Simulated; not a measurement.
# What HF and r²SCAN cost for CHBClIn2

CHBClIn2 (SMILES [In][B]1[CH][In]<-[Cl]1) has 6 atoms, and is taken here as neutral and with spin multiplicity 2. A run at the r²SCAN-D4/def2-SVP level (103 basis functions) took 6.3 s, on 2 threads of an Arm Neoverse V1. Every run below took under a minute.

Neighbour distances include: In–Cl 2.75 Å, In–C 2.33 Å, In–B 2.39 Å, B–Cl 1.82 Å. Single points, computed with an electronic-structure code. Settings: unrestricted. Hardware for each run: 2 threads of an Arm Neoverse V1.

| Method | Basis | Energy (hartree) | Wall time | Notes |
| --- | --- | --- | --- | --- |
| r²SCAN-D4 | def2-SVP (103 functions) | −903.91534 | 6.3 s | no search from other starts; core potential |
| HF | STO-3G (74 functions) | −11882.59116 | 19 s |  |

No ratio is drawn from the two times, since the runs differ in settings. ⟨S²⟩ of the unrestricted determinant reaches 1.05, against 0.75 for a pure spin state.

The r²SCAN-D4/def2-SVP run was launched with `dft run input.yaml --threads 2 --pin off --max-ram 4350MiB --events-out events.jsonl --progress --plain --runs-dir runs`.

Each time is the wall time of a single run on a shared host, where other jobs can slow it. The program was a development build of December 2026, and later builds may differ in speed. Unless noted, its times include a search for a lower state from other starts. Results belong to these settings; their convergence is not shown here.
